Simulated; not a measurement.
Timings for LiLa15O24: PBE, HSE06 and more

The system is a supercell of composition LiLa15O24 with a charge of −2 per cell. A run at the HSE06 level (40 atoms, 1×1×1 shifted k mesh) finished in 2.2 min, on 8 threads of an Intel Xeon at 2.7 GHz, building on an earlier run. Every run below took under five minutes.

Cell: 40 atoms, edges of 7.881, 7.881 and 12.376 Å, angles of 90°, 90° and 120°, 16.64 Å³ per atom. Single points with forces, computed with an electronic-structure code. Settings: a 1×1×1 shifted k mesh; no spin polarisation. Each one ran with 8 threads of an Intel Xeon at 2.7 GHz.

Method  Basis                         Gap (eV)  Largest force (eV/Å)  Wall time  Notes
PBE     PAW (an earlier set), 550 eV  3.83      0.024                 14 s
r²SCAN  PAW (an earlier set), 500 eV  4.21      0.048                 15 s
HSE06   PAW (an earlier set), 420 eV  5.32      0.201                 2.2 min    started from an earlier run; also populations and analysis of states

No ratio to PBE is drawn for r²SCAN or HSE06, since the runs differ in settings.

The HSE06 run was launched with:
    dft run input.yaml --threads 8 --pin off --max-ram 19783MiB --backend cpu --events-out ev --progress --plain --runs-dir out

Times are wall-clock times, each measured once on a host shared with other jobs, which makes it rough. The times of the program are those of a development build of December 2026. Gaps lie between the cell's highest filled and lowest empty level on the k mesh. The 1×1×1 mesh is coarse, and a denser one would cost more. Results belong to these settings; their convergence is not shown here.
